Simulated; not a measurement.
Timings for SiSbNH2F: r²SCAN, CCSD(T) and more

SiSbNH2F (SMILES F[SiH]1[NH+]=[Sb]1) has 6 atoms, and is taken here with a charge of +1 and with spin multiplicity 1. A run at the CCSD(T)/def2-TZVP level (161 basis functions) finished in 60 s, on 2 threads of an Arm Neoverse V2.

Neighbour distances include: Si–Sb 2.53 Å, Sb–N 2.01 Å, Si–F 1.60 Å, Si–N 1.73 Å. Single points, computed with an electronic-structure code. Settings: core potential. Each run used 2 threads of an Arm Neoverse V2.

Method   Basis                       Energy (hartree)  Correlation energy (hartree)  HOMO–LUMO gap (eV)  Wall time  Notes
PBE0     def2-TZVPD (194 functions)  −685.13780        –                             3.37                6.0 s      also forces
CCSD(T)  def2-TZVP (161 functions)   −684.04968        −0.92064                      –                   60 s       11 frozen orbitals

No ratio is drawn from the two times, since the runs differ in settings.

Another geometry was used too. Neighbour distances include: Si–Sb 2.73 Å, Sb–N 2.03 Å, Si–F 1.58 Å, Si–N 1.69 Å. Single point, computed with an electronic-structure code. Settings: def2-SVP (82 functions); no search from other starts; core potential. r²SCAN-D4 took 1.4 s on 2 threads of an Arm Neoverse V2. Result: energy −685.08635 hartree, HOMO–LUMO gap 1.34 eV.

The CCSD(T)/def2-TZVP run was launched with:
    dft run input.yaml --threads 2 --pin off --max-ram 4350MiB --events-out events.jsonl --progress --plain --runs-dir runs

Each time is the wall time of a single run on a host shared with other jobs, which makes it rough. The program was a development build of December 2026, and later builds may differ in speed. Unless noted, its times include a search for a lower state from other starts. The results hold for the settings shown, and need not be converged.
